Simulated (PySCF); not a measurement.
# C6H10S: results and run times by method

C6H10S (SMILES C=C(SC)C1CC1) has 17 atoms, and is taken here as neutral and with spin multiplicity 1. A TDDFT calculation at the PBE0/def2-SVPD level (227 basis functions) finished in 36 s in PySCF, on 1 thread of an Arm Neoverse V1. Every run below took under a minute.

Neighbour distances: C–S 1.77 to 1.81 Å, C–C 1.33 to 1.51 Å, C–H 1.07 to 1.09 Å. TDDFT calculations with polarisability, run with PySCF 2.14.0 (with in-house routines). Settings: def2-SVPD (227 functions); density fitting. Each run used 1 thread of an Arm Neoverse V1.
- KT3 (1 singlet and 5 triplets): 41 s; lowest singlet excitation 4.66 eV, HOMO–LUMO gap 4.38 eV
- PBE0 (6 singlets and 2 triplets): 36 s; lowest singlet excitation 5.29 eV, HOMO–LUMO gap 6.28 eV

No ratio is drawn from the two times, since the runs differ in settings.

Times are wall-clock times, each measured once on a host shared with other jobs, which makes it rough. The results hold for the settings shown, and need not be converged.
